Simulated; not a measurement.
The cost of calculations on CHGaOZn

CHGaOZn has 5 atoms, and is taken here as neutral and with spin multiplicity 1. A run at the r²SCAN-D4/def2-SVP level (96 basis functions) took 1.6 s, on 2 threads of an AMD EPYC 7R43 (Zen 3). Every run below took under ten seconds.

Neighbour distances: Ga–O 1.76 Å, Zn–C 2.04 Å, C–O 1.36 Å, C–H 1.13 Å. Single points, computed with an electronic-structure code. Each run used 2 threads of an AMD EPYC 7R43 (Zen 3).

Method     Basis                    Energy (hartree)  Wall time  Notes
r²SCAN-D4  def2-SVP (96 functions)  −3817.41806       1.6 s      no search from other starts
HF         STO-3G (47 functions)    −3769.83794       3.3 s

No ratio is drawn from the two times, since the runs differ in settings.

The r²SCAN-D4/def2-SVP run was launched with:
    dft run input.yaml --threads 2 --pin off --max-ram 4350MiB --events-out events.jsonl --progress --plain --runs-dir runs

Times are wall-clock times, each measured once on a shared host, where other jobs can slow it. The times of the program are those of a development build of December 2026. Unless noted, its times include a search for a lower state from other starts. Results belong to these settings; their convergence is not shown here.
